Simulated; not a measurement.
What LDA and r²SCAN cost for SrIn

The system is a crystal of composition SrIn. A run at the r²SCAN level (2 atoms, 8×8×8 k mesh) needed 3.4 s, on 2 threads of an Arm Neoverse V2. Every run below took under a minute.

Cell: 2 atoms, space group Pm-3m, edges of 4.083 Å, angles of 90°, 34.05 Å³ per atom. Single points with forces, stress and populations, computed with an electronic-structure code. Settings: an 8×8×8 k mesh; no spin polarisation. Each run used 2 threads of an Arm Neoverse V2.

Method  Basis        Gap (eV)  Pressure (GPa)  Wall time  Notes
LDA     PAW, 420 eV  none      −3.0            1.3 s
PBEsol  PAW, 420 eV  none      −1.7            1.4 s
r²SCAN  PAW, 500 eV  none      −0.5            3.4 s      also fields on a grid

No ratio to LDA is drawn for r²SCAN, since the runs differ in settings.

Starting cell: 2 atoms, space group Pm-3m, edges of 4.042 Å, angles of 90°, 33.03 Å³ per atom. Relaxation of cell and atoms, computed with an electronic-structure code. Settings: plane waves to 500 eV with PAW; a 10×10×10 k mesh; no spin polarisation. r²SCAN took 17 s on 1 thread of an AMD EPYC 7R43 (Zen 3). Result: relaxed volume 33.38 Å³/atom, no gap.

The r²SCAN (single point) run was launched with:
    dft run input.yaml --threads 2 --pin off --max-ram 2662MiB --backend cpu --events-out ev --progress --plain --runs-dir out

Times are wall-clock times, each measured once on a shared host, where other jobs can slow it. The times of the program are those of a development build of December 2026. Results belong to these settings; their convergence is not shown here.
